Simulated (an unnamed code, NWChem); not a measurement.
# C2HBF at 4 levels of theory: results, times and hardware

C2HBF (SMILES [CH-]=C=BF) has 5 atoms, and is taken here with a charge of −1 and with spin multiplicity 1. A run at the CCSD(T)/def2-SVPD level (91 basis functions) needed 8.4 s in the unnamed code, on 1 thread of an Arm Neoverse V1.

Neighbour distances: B–F 1.39 Å, C–C 1.27 Å, B–C 1.52 Å, C–H 1.09 Å. Single points, run with the unnamed code. Hardware for each run: 1 thread of an Arm Neoverse V1.

| Method | Basis | Energy (hartree) | Correlation energy (hartree) | Wall time | Notes |
| --- | --- | --- | --- | --- | --- |
| MP2 | def2-TZVPPD (168 functions) | −201.08577 | −0.66107 | 5.1 s | 4 frozen orbitals |
| CCSD(T) | def2-SVPD (91 functions) | −200.78497 | −0.59463 | 8.4 s | 4 frozen orbitals |

No ratio is drawn from the two times, since the runs differ in settings.

Another geometry was used too. Neighbour distances: B–F 1.31 Å, C–C 1.22 Å, B–C 1.46 Å, C–H 1.05 Å. Single points, computed with NWChem 7.3.0.

| Method | Basis | Energy (hartree) | Correlation energy (hartree) | HOMO–LUMO gap (eV) | Hardware | Notes |
| --- | --- | --- | --- | --- | --- | --- |
| BHLYP-D3(BJ) | 6-31+G* (78 functions) | −201.33528 | – | 3.13 | 1 thread, Intel Xeon 6975P-C (Granite Rapids) | density fitting; Cartesian functions |
| MP2 | DGauss-DZVP (58 functions) | −200.81353 | −0.49195 | – | 1 thread, AMD EPYC 7B13 (Zen 3) | 4 frozen orbitals |

The highest filled level lies above zero in at least one run, where the extra charge is then held only by the finite basis.

Another geometry was used too. Neighbour distances: B–F 1.41 Å, C–C 1.28 Å, B–C 1.42 Å, C–H 1.11 Å. Single point, computed with the unnamed code. Settings: def2-SVPD (91 functions); no search from other starts. r²SCAN-D4 took 2.1 s on 1 thread of an Arm Neoverse V1. Result: energy −201.17855 hartree.

The CCSD(T)/def2-SVPD run was launched with `dft run input.yaml --threads 1 --pin off --max-ram 2610MiB --events-out events.jsonl --progress --plain --runs-dir runs`.

Times are wall-clock times, each measured once on a shared host, where other jobs can slow it. The unnamed code was a development build of December 2026, and later builds may differ in speed. Unless noted, its times include a search for a lower state from other starts. The results hold for the settings shown, and need not be converged.
